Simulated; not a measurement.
# The cost of calculations on CHS2Sn

CHS2Sn (SMILES [S]1[CH]2[S][Sn]12) has 5 atoms, and is taken here as neutral and with spin multiplicity 2. A run at the CCSD(T)/def2-SVP level (81 basis functions) took 37 s, on 1 thread of an AMD EPYC (Zen 3). Every run below took under five minutes.

Neighbour distances: Sn–S 2.57 Å, Sn–C 2.38 Å, C–S 1.76 Å, C–H 1.10 Å. Single points, computed with an electronic-structure code. Settings: unrestricted; core potential. Each run used 1 thread of an AMD EPYC (Zen 3).

| Method | Basis | Energy (hartree) | Correlation energy (hartree) | Dipole (D) | Wall time | Notes |
| --- | --- | --- | --- | --- | --- | --- |
| PBE0 | def2-TZVPD (194 functions) | −1049.13036 | – | 2.72 | 48 s | also forces |
| MP2 | def2-TZVPP (179 functions) | −1047.70417 | −0.80442 | – | 60 s | 15 frozen orbitals |
| CCSD(T) | def2-SVP (81 functions) | −1047.09864 | −0.53285 | – | 37 s | 15 frozen orbitals |

No ratio to PBE0/def2-TZVPD is drawn for MP2/def2-TZVPP or CCSD(T)/def2-SVP, since the runs differ in settings.

Another geometry was used too. Neighbour distances: Sn–S 2.48 Å, Sn–C 2.35 Å, C–S 1.76 Å, C–H 1.07 Å. Single point, run with an electronic-structure code. Settings: def2-SVP (81 functions); unrestricted; no search from other starts; core potential. r²SCAN-D4 took 13 s on 1 thread of an AMD EPYC (Zen 3). Result: energy −1049.12243 hartree.

The CCSD(T)/def2-SVP run was launched with `dft run input.yaml --threads 1 --pin off --max-ram 2610MiB --events-out events.jsonl --progress --plain --runs-dir runs`.

Each time is the wall time of a single run on a shared host, where other jobs can slow it. The program was a development build of December 2026, and later builds may differ in speed. Unless noted, its times include a search for a lower state from other starts. Results belong to these settings; their convergence is not shown here.
